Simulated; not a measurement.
# C5H9ClO at 3 levels of theory: results, times and hardware

C5H9ClO (SMILES CC(Cl)CCC=O) has 16 atoms, and is taken here as neutral and with spin multiplicity 1. A run at the CCSD(T)/def2-SVP level (147 basis functions) needed 34 s, on 4 threads of an Arm Neoverse V2. Every run below took under a minute.

Neighbour distances: C–Cl 1.84 Å, C–O 1.21 Å, C–C 1.51 to 1.53 Å, C–H 1.10 to 1.12 Å. Single points, computed with an electronic-structure code. Hardware for each run: 4 threads of an Arm Neoverse V2.
- MP2 (def2-TZVPP, 354 functions; 11 frozen orbitals): 10 s; energy −730.32932 hartree, correlation energy −1.26998 hartree
- CCSD(T) (def2-SVP, 147 functions; 11 frozen orbitals): 34 s; energy −729.71663 hartree, correlation energy −1.11915 hartree

No ratio is drawn from the two times, since the runs differ in settings.

Another geometry was used too. Neighbour distances: C–Cl 1.80 Å, C–O 1.20 Å, C–C 1.50 to 1.53 Å, C–H 1.09 to 1.11 Å. Single point, computed with an electronic-structure code. Settings: def2-SVP (147 functions); no search from other starts. r²SCAN-D4 took 2.0 s on 4 threads of an Arm Neoverse V2. Result: energy −730.84050 hartree.

The CCSD(T)/def2-SVP run was launched with `dft run input.yaml --threads 4 --pin off --max-ram 7830MiB --events-out events.jsonl --progress --plain --runs-dir runs`.

Times are wall-clock times, each measured once on a shared host, where other jobs can slow it. The times of the program are those of a development build of December 2026. Unless noted, its times include a search for a lower state from other starts. The results hold for the settings shown, and need not be converged.
